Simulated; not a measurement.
# The cost of calculations on Ba3Mg2

The system is a crystal of composition Ba3Mg2. A run at the r²SCAN level (10 atoms, 6×6×6 k mesh) finished in 3.4 min, on 1 thread of an Arm Neoverse V1. Every run below took under ten minutes.

Cell: 10 atoms, space group R-3c, edges of 9.652 Å, angles of 50.1°, 48.70 Å³ per atom. Single points with forces and stress, computed with an electronic-structure code. Settings: a 6×6×6 k mesh; no spin polarisation. Each one ran with 1 thread of an Arm Neoverse V1.

| Method | Basis | Gap (eV) | Pressure (GPa) | Largest force (eV/Å) | Wall time | Notes |
| --- | --- | --- | --- | --- | --- | --- |
| PBE | PAW, 420 eV | none | 0.0 | 0.000 | 7.4 min | also bands on a path, DOS, Bader charges and populations |
| r²SCAN | PAW, 500 eV | none | 0.2 | 0.068 | 3.4 min |  |

No cost ratio is given, since the runs differ in settings.

The r²SCAN run was launched with `dft run input.yaml --threads 1 --pin off --max-ram 2560MiB --backend cpu --events-out ev --progress --plain --runs-dir out`.

Each time is the wall time of a single run on a host shared with other jobs, which makes it rough. The program was a development build of December 2026, and later builds may differ in speed. The results hold for the settings shown, and need not be converged.
